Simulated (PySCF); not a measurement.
# The cost of calculations on C6H8O3

C6H8O3 (SMILES CC(C)=CC(=O)OC=O) has 17 atoms, and is taken here as neutral and with spin multiplicity 1. An NMR calculation at the ωB97X-D/pcSseg-1 level (193 basis functions) took 37 s in PySCF, on 1 thread of an Arm Neoverse V1.

Neighbour distances: C–O 1.19 to 1.40 Å, C–C 1.34 to 1.49 Å, C–H 1.08 to 1.11 Å. NMR calculations, run with PySCF 2.14.0 (with in-house routines). Settings: pcSseg-1 (193 functions); density fitting. Each one ran with 1 thread of an Arm Neoverse V1.
- KT3 (continuum solvent, tetrahydrofuran): 16 s; mean C shielding 78.2 ppm, mean H shielding 28.22 ppm, HOMO–LUMO gap 3.96 eV
- ωB97X-D (continuum solvent, dichloromethane): 37 s; mean C shielding 71.4 ppm, mean H shielding 28.26 ppm, HOMO–LUMO gap 9.60 eV

No ratio is drawn from the two times, since the runs differ in settings.

Each time is the wall time of a single run on a shared host, where other jobs can slow it. Results belong to these settings; their convergence is not shown here.
